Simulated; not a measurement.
# C2H8AlClSe: results and run times by method

C2H8AlClSe has 13 atoms, and is taken here with a charge of −1 and with spin multiplicity 2. A run at the ωB97M-V/x2c-TZVPPall level (306 basis functions) finished in 3.0 min, on 4 threads of an Arm Neoverse V2. Every run below took under five minutes.

Neighbour distances include: Al–Se 2.71 Å, Al–Cl 2.15 Å, Al–C 1.95 Å, Se–H 1.47 Å. Single point, run with an electronic-structure code. Settings: def2-TZVPD (292 functions); unrestricted. revPBE0 took 1.7 min on 4 threads of an Arm Neoverse V2. Result: energy −3185.03367 hartree.

Another geometry was used too. Neighbour distances include: Al–Se 2.71 Å, Al–Cl 2.39 Å, Al–C 1.79 to 1.90 Å, Se–H 1.28 to 1.40 Å. The geometry need not be a minimum. Single point with forces, computed with an electronic-structure code. Settings: x2c-TZVPPall (306 functions); restricted open-shell; scalar-relativistic. ωB97M-V took 3.0 min on 4 threads of an Arm Neoverse V2. Result: energy −3215.09906 hartree.

The ωB97M-V/x2c-TZVPPall run was launched with `dft run in.yaml --threads 4 --pin off --events-out ev --progress --plain --max-ram 11315MiB`.

Each time is the wall time of a single run on a host shared with other jobs, which makes it rough. The times of the program are those of a development build of December 2026. Unless noted, its times include a search for a lower state from other starts. The results hold for the settings shown, and need not be converged.
